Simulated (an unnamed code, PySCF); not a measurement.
What CCSD(T) cost for C5H6N2

C5H6N2 (SMILES CC(C)(C#N)C#N) has 13 atoms, and is taken here as neutral and with spin multiplicity 1. A run at the CCSD(T)/def2-TZVPP level (301 basis functions) took 4.1 s in the unnamed code, on one NVIDIA H100 GPU and 2 threads of an AMD EPYC 7R13 (Zen 3).

Neighbour distances: C–N 1.15 Å, C–C 1.47 to 1.54 Å, C–H 1.09 Å. Single points, run with the unnamed code. Each run used one NVIDIA H100 GPU and 2 threads of an AMD EPYC 7R13 (Zen 3).

Method      Basis                       Energy (hartree)  Correlation energy (hartree)  HOMO–LUMO gap (eV)  Dipole (D)  Wall time  Notes
BLYP-D4     def2-TZVPP (301 functions)  −303.64051        –                             6.99                –           2.0 s
revPBE-D4   def2-TZVPP (301 functions)  −303.67297        –                             7.03                –           2.4 s
B97M-V      def2-TZVPP (301 functions)  −303.71382        –                             7.62                –           2.6 s
r²SCAN-D4   def2-TZVPP (301 functions)  −303.54575        –                             7.50                4.59        2.7 s      also forces
HSE06-D4    def2-TZVPP (301 functions)  −303.34692        –                             8.62                –           2.0 s
PBE0-D4     def2-TZVPP (301 functions)  −303.36437        –                             9.41                –           2.0 s
r²SCAN0-D4  def2-TZVPP (301 functions)  −303.50567        –                             9.73                –           2.1 s
B2PLYP      def2-TZVPP (301 functions)  −303.47712        –                             –                   –           2.4 s      7 frozen orbitals
MP2         def2-QZVPP (579 functions)  −303.09980        −1.26045                      –                   –           3.3 s      7 frozen orbitals
RPA@PBE     def2-TZVPP (301 functions)  −303.63254        −1.87033                      –                   –           2.7 s      7 frozen orbitals
CCSD(T)     def2-TZVPP (301 functions)  −303.09714        −1.27022                      –                   –           4.1 s      7 frozen orbitals

No ratio to BLYP-D4/def2-TZVPP is drawn for the higher levels, because of different settings or a GPU on a shared host.

Another geometry was used too. Neighbour distances: C–N 1.14 Å, C–C 1.45 to 1.54 Å, C–H 1.09 Å. Single points, computed with PySCF 2.14.0. Settings: 6-31G* (110 functions). Each one ran with 1 thread of an Intel Xeon at 2.5 GHz (Skylake/Cascade Lake).

Method   Energy (hartree)  Correlation energy (hartree)  HOMO–LUMO gap (eV)  Dipole (D)  Notes
PBE      −303.20952        –                             7.12                4.35
r²SCAN   −303.41436        –                             7.61                4.52
PBE0     −303.23701        –                             9.58                4.48
B2PLYP   −303.27900        –                             –                   –           7 frozen orbitals
CCSD(T)  −302.72983        −1.01582                      –                   –           7 frozen orbitals

The CCSD(T)/def2-TZVPP run was launched with:
    dft run in.yaml --threads 2 --pin off --events-out ev --progress --plain --max-ram 20480MiB --backend cuda --devices 0, --max-vram 18GiB

Times are wall-clock times, each measured once on a shared host, where other jobs can slow it. Other jobs may have used the GPU too. The unnamed code was a development build of December 2026, and later builds may differ in speed. Unless noted, its times include a search for a lower state from other starts. Results belong to these settings; their convergence is not shown here.
